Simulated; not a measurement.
# How long does HSE06 take for Al12P11H?

The system is a supercell of composition Al12P11H with a charge of +1 per cell. A run at the HSE06 level (24 atoms, 1×1×1 shifted k mesh) needed 19 s, on one NVIDIA H100 GPU and 4 threads of an AMD EPYC 7R13 (Zen 3). Every run below took under a minute.

Cell: 24 atoms, edges of 7.736, 7.736 and 11.604 Å, angles of 60°, 20.46 Å³ per atom. Single point with forces, populations and analysis of states, run with an electronic-structure code. Settings: plane waves to 420 eV with PAW; a 1×1×1 shifted k mesh; spin-polarised; symmetry off. HSE06 took 19 s on one NVIDIA H100 GPU and 4 threads of an AMD EPYC 7R13 (Zen 3). Result: largest force 0.089 eV/Å.

At one k point in this cell, the results of HSE06 may be off.

Starting cell: 24 atoms, edges of 7.736, 7.736 and 11.604 Å, angles of 60°, 20.46 Å³ per atom. Its atoms' positions may differ from those above. Relaxation of the atoms, computed with an electronic-structure code. Further output: populations. Settings: plane waves to 420 eV with PAW; a 1×1×1 shifted k mesh; spin-polarised; symmetry off. PBEsol took 16 s on one NVIDIA H100 GPU and 4 threads of an AMD EPYC 7R13 (Zen 3). Result: gap 0.39 eV, net moment 1.00 μB.

The HSE06 run was launched with `dft run in.yaml --threads 4 --pin off --max-ram 42750MiB --runs-dir r --events-out ev --progress --plain --backend cuda --devices 0, --max-vram 37GiB`.

Each time is the wall time of a single run on a host shared with other jobs, which makes it rough. Other jobs may have used the GPU too. The program was a development build of December 2026, and later builds may differ in speed. With spin, its times can include a search for a lower state. Gaps lie between the cell's highest filled and lowest empty level on the k mesh. The 1×1×1 mesh is coarse, and a denser one would cost more. Results belong to these settings; their convergence is not shown here.
